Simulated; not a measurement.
# What PBEsol and HSE06 cost for Ga33As32

The system is a supercell of composition Ga33As32. A run at the HSE06 level (65 atoms, 1×1×1 shifted k mesh) finished in 94 s, on one NVIDIA GB200 GPU and 8 threads of an Arm Neoverse V2. Every run below took under five minutes.

Cell: 65 atoms, edges of 11.320 Å, angles of 90°, 22.32 Å³ per atom. Single point with forces, populations and analysis of states, run with an electronic-structure code. Settings: plane waves to 420 eV with PAW; a 1×1×1 shifted k mesh; spin-polarised; symmetry off. HSE06 took 94 s on one NVIDIA GB200 GPU and 8 threads of an Arm Neoverse V2. Result: largest force 0.058 eV/Å.

At one k point in this cell, the results of HSE06 may be off.

Starting cell: 65 atoms, edges of 11.320 Å, angles of 90°, 22.32 Å³ per atom. Its atoms' positions may differ from those above. Relaxation of the atoms, run with an electronic-structure code. Further output: populations. Settings: plane waves to 420 eV with PAW; a 1×1×1 shifted k mesh; spin-polarised; symmetry off. PBEsol took 20 s on one NVIDIA H100 GPU and 11 threads of an AMD EPYC 7R13 (Zen 3). Result: gap 0.25 eV, net moment 1.00 μB.

The HSE06 run was launched with `dft run in.yaml --threads 8 --pin off --max-ram 118750MiB --runs-dir r --events-out ev --progress --plain --backend cuda --devices 0, --max-vram 170GiB`.

Each time is the wall time of a single run on a shared host, where other jobs can slow it. Other jobs may have used the GPU too. The times of the program are those of a development build of December 2026. With spin, its times can include a search for a lower state. Gaps lie between the cell's highest filled and lowest empty level on the k mesh. Results belong to these settings; their convergence is not shown here.
